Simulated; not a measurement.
# BGeNH5OCl: results and run times by method

BGeNH5OCl (SMILES NB(Cl)[O][GeH3]) has 10 atoms, and is taken here as neutral and with spin multiplicity 1. A run at the CCSD(T)/def2-SVP level (117 basis functions) finished in 25 s, on 2 threads of an Intel Xeon Platinum 8259CL (Cascade Lake). Every run below took under a minute.

Neighbour distances include: Ge–O 1.80 Å, B–Cl 1.81 Å, B–O 1.35 Å, B–N 1.40 Å. Single points, run with an electronic-structure code. Each run used 2 threads of an Intel Xeon Platinum 8259CL (Cascade Lake).

| Method | Basis | Energy (hartree) | Correlation energy (hartree) | HOMO–LUMO gap (eV) | Dipole (D) | Wall time | Notes |
| --- | --- | --- | --- | --- | --- | --- | --- |
| PBE0 | def2-TZVPD (259 functions) | −2694.68257 | – | 7.68 | 1.25 | 16 s | also forces |
| MP2 | def2-TZVPP (253 functions) | −2693.01795 | −0.99285 | – | – | 15 s | 17 frozen orbitals |
| CCSD(T) | def2-SVP (117 functions) | −2692.27529 | −0.85779 | – | – | 25 s | 17 frozen orbitals |

No ratio to PBE0/def2-TZVPD is drawn for MP2/def2-TZVPP or CCSD(T)/def2-SVP, since the runs differ in settings.

Another geometry was used too. Neighbour distances include: Ge–O 1.77 Å, B–Cl 1.75 Å, B–O 1.34 Å, B–N 1.39 Å. Single point, run with an electronic-structure code. Settings: def2-SVP (117 functions); no search from other starts. r²SCAN-D4 took 3.0 s on 2 threads of an Intel Xeon Platinum 8259CL (Cascade Lake). Result: energy −2694.55131 hartree, HOMO–LUMO gap 6.74 eV.

Neighbour distances at the start include: Ge–O 1.73 Å, B–Cl 1.83 Å, B–O 1.45 Å, B–N 1.48 Å. Geometry optimisations, computed with an electronic-structure code. Settings: def2-SVP (117 functions).

| Method | Energy (hartree) | Dipole (D) | Wall time | Hardware |
| --- | --- | --- | --- | --- |
| LDA | −2688.72559 | 3.63 | 23 s | 2 threads, Intel Xeon Platinum 8488C (Sapphire Rapids) |
| HF | −2691.41383 | 3.99 | 21 s | 2 threads, AMD EPYC 9R45 (Zen 5) |

No ratio is drawn from the two times, since the runs differ in hardware.

The CCSD(T)/def2-SVP run was launched with `dft run input.yaml --threads 2 --pin off --max-ram 4350MiB --events-out events.jsonl --progress --plain --runs-dir runs`.

Each time is the wall time of a single run on a host shared with other jobs, which makes it rough. The times of the program are those of a development build of December 2026. Unless noted, its times include a search for a lower state from other starts. The results hold for the settings shown, and need not be converged.
